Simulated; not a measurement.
# Ga2H2Cl2F2: results and run times by method

Ga2H2Cl2F2 (SMILES [Cl][Ga-]1([Cl])[F+][GaH2-][F+]1) has 8 atoms, and is taken here as neutral and with spin multiplicity 1. A run at the r²SCAN-D4/def2-SVP level (138 basis functions) finished in 3.3 s, on 2 threads of an Arm Neoverse V2.

Neighbour distances: Ga–Cl 2.06 Å, Ga–F 1.95 to 2.08 Å, Ga–H 1.53 Å. Single points, run with an electronic-structure code. Hardware for each run: 2 threads of an Arm Neoverse V2.

| Method | Basis | Energy (hartree) | HOMO–LUMO gap (eV) | Wall time | Notes |
| --- | --- | --- | --- | --- | --- |
| r²SCAN-D4 | def2-SVP (138 functions) | −4970.13998 | 5.50 | 3.3 s | no search from other starts |
| HF | STO-3G (66 functions) | −4908.41413 | – | 0.66 s |  |

No cost ratio is given, since the runs differ in settings.

The r²SCAN-D4/def2-SVP run was launched with `dft run input.yaml --threads 2 --pin off --max-ram 6090MiB --events-out events.jsonl --progress --plain --runs-dir runs`.

Each time is the wall time of a single run on a host shared with other jobs, which makes it rough. The times of the program are those of a development build of December 2026. Unless noted, its times include a search for a lower state from other starts. The results hold for the settings shown, and need not be converged.
